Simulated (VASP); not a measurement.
# Timings for LaMnO3: PBE, HSE06 and more

The system is a crystal of composition LaMnO3. A run at the HSE06 level (5 atoms, 3×3×3 k mesh) needed 17 min in VASP, with 1 MPI rank on an Intel Xeon Platinum 8488C (Sapphire Rapids).

Cell: 5 atoms, space group Pm-3m, edges of 3.957 Å, angles of 90°, 12.39 Å³ per atom. Single points with populations, computed with VASP 6.6.1. Settings: a 6×6×6 k mesh; spin-polarised.
- PBE+U (plane waves to 600 eV with PAW (La, Mn_pv, O); U = 6.72 eV on Mn; also fields on a grid): 74 s with 1 MPI rank on an Intel Xeon Platinum 8252C (Skylake/Cascade Lake); no gap, pressure 0.2 GPa, net moment 4.00 μB
- r²SCAN+U (plane waves to 660 eV with PAW (La, Mn_pv, O); U = 5.49 eV on Mn): 7.3 min with 1 MPI rank on an AMD EPYC 7R13 (Zen 3); no gap, pressure −3.6 GPa, net moment 4.00 μB

No ratio is drawn from the two times, since the runs differ in hardware and settings. The time of r²SCAN+U includes a first step with PBE, which took 95 s.

Another cell: 5 atoms, space group Pm-3m, edges of 3.907 Å, angles of 90°, 11.93 Å³ per atom. Single point with populations, run with VASP 6.6.1. Settings: plane waves to 520 eV with PAW (La, Mn_pv, O); a 3×3×3 k mesh; spin-polarised. HSE06 took 17 min with 1 MPI rank on an Intel Xeon Platinum 8488C (Sapphire Rapids). Result: no gap, pressure −1.6 GPa, net moment 3.99 μB.

The time of HSE06 includes a first step with PBE, which took 24 s.

Each step of the HSE06 run was launched with `mpirun -np 1 vasp_std > vasp.out`.

Times are wall-clock times, each measured once on a host shared with other jobs, which makes it rough. The 3×3×3 mesh is coarse, and a denser one would cost more. Results belong to these settings; their convergence is not shown here.
